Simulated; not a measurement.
# What wPBEh and r²SCANh cost for C2H9FGeSi

C2H9FGeSi (SMILES C[Si](C)(F)[GeH3]) has 14 atoms, and is taken here as neutral and with spin multiplicity 3, which need not be its ground state. A run at the r²SCANh-D3(BJ)/def2-mTZVPP level (170 basis functions) finished in 9.0 s, on 4 threads of an Intel Xeon 6975P-C (Granite Rapids).

Neighbour distances include: Ge–Si 2.39 Å, Si–F 1.61 Å, Si–C 1.86 Å, Ge–H 1.54 Å. Single points with forces, run with an electronic-structure code. Settings: unrestricted. Each run used 4 threads of an Intel Xeon 6975P-C (Granite Rapids).

| Method | Basis | Energy (hartree) | Dipole (D) | Wall time |
| --- | --- | --- | --- | --- |
| wPBEh | def2-TZVPD (292 functions) | −2547.37124 | 2.11 | 28 s |
| r²SCANh-D3(BJ) | def2-mTZVPP (170 functions) | −2547.76451 | 2.11 | 9.0 s |

No cost ratio is given, since the runs differ in settings.

The r²SCANh-D3(BJ)/def2-mTZVPP run was launched with `dft run in.yaml --threads 4 --pin off --events-out ev --progress --plain --max-ram 11315MiB`.

Times are wall-clock times, each measured once on a shared host, where other jobs can slow it. The program was a development build of December 2026, and later builds may differ in speed. Unless noted, its times include a search for a lower state from other starts. The results hold for the settings shown, and need not be converged.
